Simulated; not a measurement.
# Mg3N2: results and run times by method

Mg3N2 has 5 atoms, and is taken here as neutral and with spin multiplicity 3, which need not be its ground state. A run at the MP2/def2-TZVP level (158 basis functions) took 9.0 s, on 4 threads of an Arm Neoverse N1, building on an earlier run. Every run below took under a minute.

Neighbour distances: Mg–Mg 3.03 to 3.09 Å, Mg–N 1.99 to 2.05 Å. Single points, run with an electronic-structure code. Settings: unrestricted; no search from other starts. Hardware for each run: 4 threads of an Arm Neoverse N1.

| Method | Basis | Energy (hartree) | Correlation energy (hartree) | Wall time | Notes |
| --- | --- | --- | --- | --- | --- |
| PBE-D4 | def2-TZVP (158 functions) | −709.20375 | – | 4.3 s | started from an earlier run |
| r²SCAN-D4 | def2-TZVP (158 functions) | −709.55481 | – | 13 s | started from an earlier run |
| HF | 6-31G (57 functions) | −707.51272 | – | 1.3 s |  |
| HSE06-D4 | def2-TZVP (158 functions) | −709.21253 | – | 16 s | started from an earlier run |
| PBE0-D4 | def2-TZVP (158 functions) | −709.23264 | – | 15 s | started from an earlier run |
| ωB97M-V | def2-TZVP (158 functions) | −709.59476 | – | 59 s | started from an earlier run |
| MP2 | def2-TZVP (158 functions) | −708.56119 | −0.88881 | 9.0 s | 5 frozen orbitals; started from an earlier run |

No ratio to PBE-D4/def2-TZVP is drawn for the higher levels, because of a start from an earlier run. ⟨S²⟩ of the unrestricted determinant reaches 3.86, against 2.00 for a pure spin state.

The MP2/def2-TZVP run was launched with `dft run in.yaml --threads 4 --pin off --events-out ev --progress --plain --max-ram 3916MiB`.

Each time is the wall time of a single run on a shared host, where other jobs can slow it. The times of the program are those of a development build of December 2026. Results belong to these settings; their convergence is not shown here.
